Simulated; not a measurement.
# GaP2: results and run times by method

GaP2 has 3 atoms, and is taken here as neutral and with spin multiplicity 4, which need not be its ground state. A run at the CCSDT(Q)/cc-pVDZ level (63 basis functions) needed 2.6 min, on 1 thread of an Intel Xeon at 2.5 GHz. Every run below took under five minutes.

Neighbour distances: Ga–P 2.20 Å. Single points, computed with an electronic-structure code. Settings: cc-pVDZ (63 functions); unrestricted. Hardware for each run: 1 thread of an Intel Xeon at 2.5 GHz.

| Method | Energy (hartree) | Correlation energy (hartree) | Wall time | Notes |
| --- | --- | --- | --- | --- |
| PBE | −2606.84530 | – | 18 s |  |
| r²SCAN | −2607.38484 | – | 52 s |  |
| HF | −2604.65695 | – | 11 s |  |
| B3LYP | −2607.52860 | – | 10 s |  |
| PBE0 | −2606.93698 | – | 12 s |  |
| ωB97M-V | −2607.29450 | – | 33 s |  |
| B2PLYP | −2606.76437 | – | 18 s | 24 frozen orbitals |
| MP2 | −2604.86040 | −0.20345 | 18 s | 24 frozen orbitals; also forces |
| RPA@PBE | −2605.03068 | −0.42635 | 32 s | 24 frozen orbitals |
| CCSD(T) | −2604.91968 | −0.26273 | 64 s | 24 frozen orbitals |
| CCSDT(Q) | −2604.92364 | −0.26669 | 2.6 min | 24 frozen orbitals |

No ratio to PBE is drawn for the higher levels, because of different settings or searches for a lower state. ⟨S²⟩ of the unrestricted determinant reaches 4.11, against 3.75 for a pure spin state. CCSDT(Q) lies 3.96 millihartree below CCSD(T). The T1 diagnostic reaches 0.053, so coupled cluster is less dependable here than usual.

The CCSDT(Q) run was launched with `dft run in.yaml --threads 1 --pin off --events-out ev --progress --plain --max-ram 2393MiB`.

Each time is the wall time of a single run on a host shared with other jobs, which makes it rough. The times of the program are those of a development build of December 2026. Unless noted, its times include a search for a lower state from other starts. Results belong to these settings; their convergence is not shown here.
